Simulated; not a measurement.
# Timings for C4H4BrCl2F: r²SCAN, CCSD(T) and more

C4H4BrCl2F (SMILES FCC(Br)C=C(Cl)Cl) has 12 atoms, and is taken here as neutral and with spin multiplicity 1. A run at the CCSD(T)/def2-SVP level (158 basis functions) took 17 s, on 4 threads of an AMD EPYC 9R45 (Zen 5). Every run below took under a minute.

Neighbour distances include: C–Br 2.00 Å, C–Cl 1.72 to 1.73 Å, C–F 1.38 Å, C–C 1.34 to 1.52 Å. Single points, computed with an electronic-structure code. Hardware for each run: 4 threads of an AMD EPYC 9R45 (Zen 5).
- MP2 (def2-TZVPP, 343 functions; 24 frozen orbitals): 5.1 s; energy −3746.30009 hartree, correlation energy −1.55945 hartree
- CCSD(T) (def2-SVP, 158 functions; 24 frozen orbitals): 17 s; energy −3745.12574 hartree, correlation energy −1.31745 hartree

No ratio is drawn from the two times, since the runs differ in settings.

Another geometry was used too. Neighbour distances include: C–Br 1.97 Å, C–Cl 1.72 Å, C–F 1.37 Å, C–C 1.33 to 1.52 Å. Single point, run with an electronic-structure code. Settings: def2-SVP (158 functions); no search from other starts. r²SCAN-D4 took 0.80 s on 4 threads of an AMD EPYC 9R45 (Zen 5). Result: energy −3748.21234 hartree.

The CCSD(T)/def2-SVP run was launched with `dft run input.yaml --threads 4 --pin off --max-ram 7830MiB --events-out events.jsonl --progress --plain --runs-dir runs`.

Each time is the wall time of a single run on a shared host, where other jobs can slow it. The times of the program are those of a development build of December 2026. Unless noted, its times include a search for a lower state from other starts. Results belong to these settings; their convergence is not shown here.
